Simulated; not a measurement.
# What r²SCAN and CCSD(T) cost for C3H6B2O3

C3H6B2O3 (SMILES BC12[BH2-][O+]1C(=O)OC2) has 14 atoms, and is taken here as neutral and with spin multiplicity 1. A run at the CCSD(T)/def2-SVP level (142 basis functions) took 86 s, on 2 threads of an Intel Xeon at 2.5 GHz (Skylake/Cascade Lake). Every run below took under five minutes.

Neighbour distances include: C–O 1.18 to 1.51 Å, B–O 1.70 Å, C–C 1.52 Å, B–C 1.51 to 1.61 Å. Single points, computed with an electronic-structure code. Hardware for each run: 2 threads of an Intel Xeon at 2.5 GHz (Skylake/Cascade Lake).
- MP2 (def2-TZVPP, 332 functions; 8 frozen orbitals): 35 s; energy −392.53922 hartree, correlation energy −1.37750 hartree
- CCSD(T) (def2-SVP, 142 functions; 8 frozen orbitals): 86 s; energy −391.89992 hartree, correlation energy −1.19716 hartree

No cost ratio is given, since the runs differ in settings.

Another geometry was used too. Neighbour distances include: C–O 1.18 to 1.46 Å, B–O 1.57 Å, C–C 1.53 Å, B–C 1.52 to 1.61 Å. Single point, run with an electronic-structure code. Settings: def2-SVP (142 functions); no search from other starts. r²SCAN-D4 took 5.7 s on 2 threads of an Intel Xeon at 2.5 GHz (Skylake/Cascade Lake). Result: energy −392.74025 hartree, HOMO–LUMO gap 5.06 eV.

The CCSD(T)/def2-SVP run was launched with `dft run input.yaml --threads 2 --pin off --max-ram 5220MiB --events-out events.jsonl --progress --plain --runs-dir runs`.

Each time is the wall time of a single run on a shared host, where other jobs can slow it. The times of the program are those of a development build of December 2026. Unless noted, its times include a search for a lower state from other starts. Results belong to these settings; their convergence is not shown here.
